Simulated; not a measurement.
# Timings for GaNHSeCl: r²SCAN, CCSD(T) and more

GaNHSeCl (SMILES [Cl][Ga]1[NH][Se]1) has 5 atoms, and is taken here as neutral and with spin multiplicity 1. A run at the CCSD(T)/def2-SVP level (101 basis functions) took 9.3 s, on 1 thread of an AMD EPYC 9R45 (Zen 5). Every run below took under ten seconds.

Neighbour distances include: Ga–Se 2.28 Å, Ga–Cl 2.12 Å, N–Se 2.12 Å, Ga–N 1.87 Å. Single points, computed with an electronic-structure code. Hardware for each run: 1 thread of an AMD EPYC 9R45 (Zen 5).

| Method | Basis | Energy (hartree) | Correlation energy (hartree) | HOMO–LUMO gap (eV) | Dipole (D) | Wall time | Notes |
| --- | --- | --- | --- | --- | --- | --- | --- |
| PBE0 | def2-TZVPD (203 functions) | −4841.28377 | – | 4.00 | 1.57 | 7.8 s | also forces |
| MP2 | def2-TZVPP (183 functions) | −4838.56902 | −0.88584 | – | – | 6.0 s | 24 frozen orbitals |
| CCSD(T) | def2-SVP (101 functions) | −4837.68193 | −0.77597 | – | – | 9.3 s | 24 frozen orbitals |

No ratio to PBE0/def2-TZVPD is drawn for MP2/def2-TZVPP or CCSD(T)/def2-SVP, since the runs differ in settings.

Another geometry was used too. Neighbour distances include: Ga–Se 2.31 Å, Ga–Cl 2.08 Å, N–Se 2.15 Å, Ga–N 1.86 Å. Single point, run with an electronic-structure code. Settings: def2-SVP (101 functions); no search from other starts. r²SCAN-D4 took 1.5 s on 1 thread of an AMD EPYC 9R45 (Zen 5). Result: energy −4841.19456 hartree, HOMO–LUMO gap 2.22 eV.

The CCSD(T)/def2-SVP run was launched with `dft run input.yaml --threads 1 --pin off --max-ram 2610MiB --events-out events.jsonl --progress --plain --runs-dir runs`.

Times are wall-clock times, each measured once on a host shared with other jobs, which makes it rough. The times of the program are those of a development build of December 2026. Unless noted, its times include a search for a lower state from other starts. The results hold for the settings shown, and need not be converged.
